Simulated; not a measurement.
# The cost of calculations on B2NH3

B2NH3 (SMILES B1BN1) has 6 atoms, and is taken here as neutral and with spin multiplicity 1. A run at the CCSD(T)/def2-TZVPP level (135 basis functions) took 6.0 s, on 1 thread of an Intel Xeon 6975P-C (Granite Rapids). Every run below took under ten seconds.

Neighbour distances: B–N 1.41 Å, B–B 1.61 Å, N–H 1.02 Å, B–H 1.20 Å. Single points, run with an electronic-structure code. Each one ran with 1 thread of an Intel Xeon 6975P-C (Granite Rapids).
- PBE0 (def2-TZVPD, 138 functions; also forces): 1.8 s; energy −106.14568 hartree, HOMO–LUMO gap 6.54 eV, dipole 1.92 D
- CCSD(T) (def2-TZVPP, 135 functions; 3 frozen orbitals): 6.0 s; energy −106.03467 hartree, correlation energy −0.43829 hartree

No ratio is drawn from the two times, since the runs differ in settings.

Another geometry was used too. Neighbour distances: B–N 1.40 Å, B–B 1.56 Å, N–H 1.01 Å, B–H 1.16 Å. Single point, computed with an electronic-structure code. Settings: def2-SVP (57 functions); no search from other starts. r²SCAN-D4 took 1.6 s on 1 thread of an AMD EPYC (Zen 3). Result: energy −106.09529 hartree.

The CCSD(T)/def2-TZVPP run was launched with `dft run input.yaml --threads 1 --pin off --max-ram 2610MiB --events-out events.jsonl --progress --plain --runs-dir runs`.

Times are wall-clock times, each measured once on a host shared with other jobs, which makes it rough. The program was a development build of December 2026, and later builds may differ in speed. Unless noted, its times include a search for a lower state from other starts. Results belong to these settings; their convergence is not shown here.
